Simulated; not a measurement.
# The cost of calculations on CH6GeOSn

CH6GeOSn has 10 atoms, and is taken here as neutral and with spin multiplicity 1. A run at the CCSD(T)/def2-SVP level (116 basis functions) needed 26 s, on 2 threads of an Arm Neoverse V1. Every run below took under a minute.

Neighbour distances include: Sn–Ge 3.11 Å, Sn–O 2.27 Å, Ge–O 2.04 Å, Ge–C 2.04 Å. Single points, computed with an electronic-structure code. Settings: core potential. Each run used 2 threads of an Arm Neoverse V1.

| Method | Basis | Energy (hartree) | Correlation energy (hartree) | Wall time | Notes |
| --- | --- | --- | --- | --- | --- |
| MP2 | def2-TZVPP (244 functions) | −2405.99051 | −1.00093 | 11 s | 15 frozen orbitals |
| CCSD(T) | def2-SVP (116 functions) | −2405.30788 | −0.73070 | 26 s | 15 frozen orbitals |

No ratio is drawn from the two times, since the runs differ in settings.

The CCSD(T)/def2-SVP run was launched with `dft run input.yaml --threads 2 --pin off --max-ram 4350MiB --events-out events.jsonl --progress --plain --runs-dir runs`.

Each time is the wall time of a single run on a shared host, where other jobs can slow it. The times of the program are those of a development build of December 2026. Unless noted, its times include a search for a lower state from other starts. Results belong to these settings; their convergence is not shown here.
